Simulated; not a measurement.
How long does CCSD(T) take for CHBF2Ge?

CHBF2Ge (SMILES FB(F)[CH]=[Ge]) has 6 atoms, and is taken here as neutral and with spin multiplicity 1. A run at the CCSD(T)/def2-SVP level (93 basis functions) took 15 s, on 1 thread of an Arm Neoverse V1. Every run below took under a minute.

Neighbour distances: Ge–C 1.81 Å, B–F 1.33 to 1.35 Å, B–C 1.53 Å, C–H 1.10 Å. Single points, computed with an electronic-structure code. Hardware for each run: 1 thread of an Arm Neoverse V1.

Method   Basis                       Energy (hartree)  Correlation energy (hartree)  HOMO–LUMO gap (eV)  Dipole (D)  Wall time  Notes
PBE0     def2-TZVPD (217 functions)  −2339.90964       –                             4.21                3.11        15 s       also forces
MP2      def2-TZVPP (186 functions)  −2338.54917       −0.96659                      –                   –           8.1 s      13 frozen orbitals
CCSD(T)  def2-SVP (93 functions)     −2337.81227       −0.81556                      –                   –           15 s       13 frozen orbitals

No ratio to PBE0/def2-TZVPD is drawn for MP2/def2-TZVPP or CCSD(T)/def2-SVP, since the runs differ in settings.

Another geometry was used too. Neighbour distances: Ge–C 1.84 Å, B–F 1.32 to 1.39 Å, B–C 1.50 Å, C–H 1.08 Å. Single point, computed with an electronic-structure code. Settings: def2-SVP (93 functions); no search from other starts. r²SCAN-D4 took 2.9 s on 1 thread of an Arm Neoverse V1. Result: energy −2339.73620 hartree.

The CCSD(T)/def2-SVP run was launched with:
    dft run input.yaml --threads 1 --pin off --max-ram 2610MiB --events-out events.jsonl --progress --plain --runs-dir runs

Each time is the wall time of a single run on a host shared with other jobs, which makes it rough. The times of the program are those of a development build of December 2026. Unless noted, its times include a search for a lower state from other starts. Results belong to these settings; their convergence is not shown here.
